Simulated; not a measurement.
# Timings for C2H7B2F3O: PBE, CCSD(T) and more

C2H7B2F3O has 15 atoms, and is taken here as neutral and with spin multiplicity 1. A run at the CCSD(T)/def2-TZVPP level (346 basis functions) needed 7.5 s, on one NVIDIA H100 GPU and 4 threads of an AMD EPYC 7R13 (Zen 3). Every run below took under ten seconds.

Neighbour distances include: B–F 1.33 to 1.69 Å, B–O 1.54 to 1.55 Å, B–C 1.56 to 1.57 Å, O–H 0.96 Å. The geometry need not be a minimum. Single points, computed with an electronic-structure code.

| Method | Basis | Energy (hartree) | Correlation energy (hartree) | HOMO–LUMO gap (eV) | Wall time | Hardware | Notes |
| --- | --- | --- | --- | --- | --- | --- | --- |
| BLYP-D4 | def2-TZVPP (346 functions) | −505.25804 | – | – | 2.2 s | 1 × NVIDIA H100 + 4 threads, AMD EPYC 7R13 (Zen 3) |  |
| PBE-D4 | def2-TZVPP (346 functions) | −504.79594 | – | – | 1.8 s | 1 × NVIDIA H100 + 4 threads, AMD EPYC 7R13 (Zen 3) |  |
| B97M-V | def2-TZVPP (346 functions) | −505.25200 | – | – | 3.1 s | 1 × NVIDIA H100 + 4 threads, AMD EPYC 7R13 (Zen 3) |  |
| r²SCAN-D4 | def2-TZVPP (346 functions) | −505.11836 | – | – | 2.3 s | 1 × NVIDIA H100 + 4 threads, AMD EPYC 7R13 (Zen 3) |  |
| HF | STO-3G (47 functions) | −495.89208 | – | – | 0.30 s | 4 threads, AMD EPYC 7R13 (Zen 3) |  |
| B3LYP-D4 | def2-TZVPP (346 functions) | −505.38246 | – | – | 2.6 s | 1 × NVIDIA H100 + 4 threads, AMD EPYC 7R13 (Zen 3) |  |
| PBE0-D4 | def2-TZVPP (346 functions) | −504.82665 | – | 9.47 | 2.7 s | 1 × NVIDIA H100 + 4 threads, AMD EPYC 7R13 (Zen 3) |  |
| ωB97M-V | def2-TZVPP (346 functions) | −505.19610 | – | – | 4.6 s | 1 × NVIDIA H100 + 4 threads, AMD EPYC 7R13 (Zen 3) |  |
| PBE-QIDH | def2-TZVPP (346 functions) | −504.76411 | – | – | 3.3 s | 1 × NVIDIA H100 + 4 threads, AMD EPYC 7R13 (Zen 3) | 8 frozen orbitals |
| MP2 | def2-QZVPP (666 functions) | −504.53653 | −1.68004 | – | 3.7 s | 1 × NVIDIA H100 + 4 threads, AMD EPYC 7R13 (Zen 3) | 8 frozen orbitals |
| RPA@PBE | def2-TZVPP (346 functions) | −505.16656 | −2.42038 | – | 3.6 s | 1 × NVIDIA H100 + 4 threads, AMD EPYC 7R13 (Zen 3) | 8 frozen orbitals |
| CCSD(T) | def2-TZVPP (346 functions) | −504.47693 | −1.64266 | – | 7.5 s | 1 × NVIDIA H100 + 4 threads, AMD EPYC 7R13 (Zen 3) | 8 frozen orbitals |

No ratio to PBE-D4/def2-TZVPP is drawn for the higher levels, because of different settings or a GPU on a shared host.

The CCSD(T)/def2-TZVPP run was launched with `dft run in.yaml --threads 4 --pin off --events-out ev --progress --plain --max-ram 41984MiB --backend cuda --devices 0, --max-vram 37GiB`.

Times are wall-clock times, each measured once on a shared host, where other jobs can slow it. Other jobs may have used the GPU too. The program was a development build of December 2026, and later builds may differ in speed. Unless noted, its times include a search for a lower state from other starts. Results belong to these settings; their convergence is not shown here.
